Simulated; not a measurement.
# TaRu2Sb: results and run times by method

The system is a crystal of composition TaRu2Sb. A relaxation of cell and atoms at the r²SCAN level (16 atoms, 6×6×6 k mesh) finished in 8.8 min, on 2 threads of an Arm Neoverse V2. Every run below took under ten minutes.

Starting cell: 16 atoms, space group P4/mmm, edges of 6.403 Å, angles of 90°, 16.41 Å³ per atom. Relaxation of cell and atoms, computed with an electronic-structure code. Settings: plane waves to 500 eV with PAW; a 6×6×6 k mesh; no spin polarisation. r²SCAN took 8.8 min on 2 threads of an Arm Neoverse V2. Result: relaxed volume 16.16 Å³/atom, no gap.

Starting cell: 16 atoms, space group P4/mmm, edges of 6.372 Å, angles of 90°, 16.17 Å³ per atom. Relaxation of cell and atoms, computed with an electronic-structure code. Settings: plane waves to 420 eV with PAW; a 6×6×6 k mesh; no spin polarisation. PBEsol took 6.9 min on 2 threads of an Arm Neoverse V2. Result: relaxed volume 15.93 Å³/atom, no gap.

The r²SCAN run was launched with `dft run input.yaml --threads 2 --pin off --max-ram 5120MiB --backend cpu --events-out ev --progress --plain --runs-dir out`.

Times are wall-clock times, each measured once on a shared host, where other jobs can slow it. The program was a development build of December 2026, and later builds may differ in speed. The results hold for the settings shown, and need not be converged.
